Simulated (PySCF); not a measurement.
# What KT3 and PBE0 cost for C3H2ClNSe

C3H2ClNSe (SMILES Clc1cn[se]c1) has 8 atoms, and is taken here as neutral and with spin multiplicity 1. An NMR calculation at the PBE0/pcSseg-1 level (143 basis functions) needed 17 s in PySCF, on 1 thread of an Arm Neoverse V1. Every run below took under a minute.

Neighbour distances include: N–Se 1.78 Å, C–Se 1.84 Å, C–Cl 1.72 Å, C–N 1.30 Å. NMR calculations, computed with PySCF 2.14.0 (with in-house routines). Settings: pcSseg-1 (143 functions); density fitting. Each one ran with 1 thread of an Arm Neoverse V1.
- KT3: 18 s; mean C shielding 46.9 ppm, mean H shielding 23.46 ppm, HOMO–LUMO gap 4.03 eV
- PBE0 (also field gradients and fields on a grid): 17 s; mean C shielding 34.9 ppm, mean H shielding 23.10 ppm, HOMO–LUMO gap 5.85 eV

No cost ratio is given, since the runs differ in settings.

Each time is the wall time of a single run on a shared host, where other jobs can slow it. The results hold for the settings shown, and need not be converged.
